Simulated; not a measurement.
# Timings for C30Sb: PBE, HSE06 and more

The system is a supercell of composition C30Sb with a charge of −1 per cell. A run at the HSE06 level (31 atoms, 1×1×1 shifted k mesh) finished in 6.8 s, on 8 threads of an Arm Neoverse V2, building on an earlier run.

Cell: 31 atoms, edges of 6.186 Å, angles of 109.5°, 5.88 Å³ per atom. Single points with forces, computed with an electronic-structure code. Settings: a 1×1×1 shifted k mesh; no spin polarisation. Each one ran with 8 threads of an Arm Neoverse V2.
- PBE (plane waves to 550 eV with PAW (an earlier set)): 0.80 s; gap 4.10 eV, largest force 0.003 eV/Å
- r²SCAN (plane waves to 500 eV with PAW (an earlier set)): 1.1 s; gap 4.49 eV, largest force 0.276 eV/Å
- HSE06 (plane waves to 420 eV with PAW (an earlier set); started from an earlier run; also populations and analysis of states): 6.8 s; largest force 0.190 eV/Å

No ratio to PBE is drawn for r²SCAN or HSE06, since the runs differ in settings. At one k point in this cell, the results of HSE06 may be off.

The HSE06 run was launched with `dft run input.yaml --threads 8 --pin off --max-ram 18841MiB --backend cpu --events-out ev --progress --plain --runs-dir out`.

Each time is the wall time of a single run on a shared host, where other jobs can slow it. The program was a development build of December 2026, and later builds may differ in speed. Gaps lie between the cell's highest filled and lowest empty level on the k mesh. The 1×1×1 mesh is coarse, and a denser one would cost more. Results belong to these settings; their convergence is not shown here.
